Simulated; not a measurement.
# The cost of calculations on Si2HF2

Si2HF2 (SMILES F[SiH-](F)=[Si]) has 5 atoms, and is taken here with a charge of −1 and with spin multiplicity 3, which need not be its ground state. A run at the CCSD(T)/def2-SVPD level (102 basis functions) finished in 72 s, on 1 thread of an AMD EPYC (Zen 3). Every run below took under five minutes.

Neighbour distances: Si–Si 2.32 Å, Si–F 1.68 Å, Si–H 1.52 Å. Single points, computed with an electronic-structure code. Settings: unrestricted. Each run used 1 thread of an AMD EPYC (Zen 3).

| Method | Basis | Energy (hartree) | Correlation energy (hartree) | Wall time | Notes |
| --- | --- | --- | --- | --- | --- |
| PBE0 | def2-TZVPD (175 functions) | −779.06478 | – | 27 s | also forces |
| MP2 | def2-TZVPPD (193 functions) | −778.26039 | −0.71030 | 20 s | 12 frozen orbitals |
| CCSD(T) | def2-SVPD (102 functions) | −777.71029 | −0.60745 | 72 s | 12 frozen orbitals |

No ratio to PBE0/def2-TZVPD is drawn for MP2/def2-TZVPPD or CCSD(T)/def2-SVPD, since the runs differ in settings.

Another geometry was used too. Neighbour distances: Si–Si 2.18 Å, Si–F 1.68 Å, Si–H 1.51 Å. Single point, run with an electronic-structure code. Settings: def2-SVPD (102 functions); unrestricted; no search from other starts. r²SCAN-D4 took 11 s on 1 thread of an AMD EPYC (Zen 3). Result: energy −778.91789 hartree.

The CCSD(T)/def2-SVPD run was launched with `dft run input.yaml --threads 1 --pin off --max-ram 2610MiB --events-out events.jsonl --progress --plain --runs-dir runs`.

Each time is the wall time of a single run on a host shared with other jobs, which makes it rough. The program was a development build of December 2026, and later builds may differ in speed. Unless noted, its times include a search for a lower state from other starts. Results belong to these settings; their convergence is not shown here.
